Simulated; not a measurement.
# The cost of calculations on V2O4

V2O4 has 6 atoms, and is taken here with a charge of +1 and with spin multiplicity 2. A run at the CCSD(T)/def2-SVP level (118 basis functions) took 2.2 min, on 4 threads of an Arm Neoverse V2, building on an earlier run. Every run below took under five minutes.

Neighbour distances: V–V 3.45 Å, V–O 1.54 to 1.88 Å, O–O 1.21 Å. Single points, computed with an electronic-structure code. Settings: unrestricted; no search from other starts; started from an earlier run. Each run used 4 threads of an Arm Neoverse V2.

| Method | Basis | Energy (hartree) | Correlation energy (hartree) | Wall time | Notes |
| --- | --- | --- | --- | --- | --- |
| PBE-D4 | def2-TZVP (214 functions) | −2188.05317 | – | 8.0 s | also forces |
| revPBE-D4 | def2-TZVP (214 functions) | −2188.52081 | – | 6.5 s |  |
| r²SCAN-D4 | def2-TZVP (214 functions) | −2188.57260 | – | 34 s |  |
| PBE0-D4 | def2-TZVP (214 functions) | −2188.00174 | – | 29 s |  |
| r²SCAN0-D4 | def2-TZVP (214 functions) | −2188.41242 | – | 49 s |  |
| ωB97M-V | def2-TZVP (214 functions) | −2188.50610 | – | 1.9 min |  |
| MP2 | def2-TZVP (214 functions) | −2186.67498 | −1.62202 | 21 s | 14 frozen orbitals |
| CCSD(T) | def2-SVP (118 functions) | −2185.77031 | −1.34089 | 2.2 min | 14 frozen orbitals |

No ratio to PBE-D4/def2-TZVP is drawn for the higher levels, since the runs differ in settings. ⟨S²⟩ of the unrestricted determinant reaches 3.82, against 0.75 for a pure spin state. The T1 diagnostic reaches 0.060, so coupled cluster is less dependable here than usual.

The CCSD(T)/def2-SVP run was launched with `dft run in.yaml --threads 4 --pin off --events-out ev --progress --plain --max-ram 4787MiB`.

Times are wall-clock times, each measured once on a shared host, where other jobs can slow it. The times of the program are those of a development build of December 2026. The results hold for the settings shown, and need not be converged.
